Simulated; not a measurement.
# What HF and r²SCAN cost for CH2Al2ClF

CH2Al2ClF (SMILES [F][Al]1[CH2][Al]1[Cl]) has 7 atoms, and is taken here as neutral and with spin multiplicity 3, which need not be its ground state. A run at the r²SCAN-D4/def2-SVP level (92 basis functions) needed 9.0 s, on 1 thread of an Intel Xeon at 2.5 GHz (Skylake/Cascade Lake). Every run below took under ten seconds.

Neighbour distances include: Al–Cl 2.06 Å, Al–Al 2.84 Å, Al–F 1.67 Å, Al–C 2.03 to 2.05 Å. Single points, run with an electronic-structure code. Settings: unrestricted. Each run used 1 thread of an Intel Xeon at 2.5 GHz (Skylake/Cascade Lake).
- r²SCAN-D4 (def2-SVP, 92 functions; no search from other starts): 9.0 s; energy −1083.71640 hartree
- HF (STO-3G, 39 functions): 1.1 s; energy −1069.22661 hartree

No ratio is drawn from the two times, since the runs differ in settings.

The r²SCAN-D4/def2-SVP run was launched with `dft run input.yaml --threads 1 --pin off --max-ram 2610MiB --events-out events.jsonl --progress --plain --runs-dir runs`.

Each time is the wall time of a single run on a shared host, where other jobs can slow it. The program was a development build of December 2026, and later builds may differ in speed. Unless noted, its times include a search for a lower state from other starts. The results hold for the settings shown, and need not be converged.
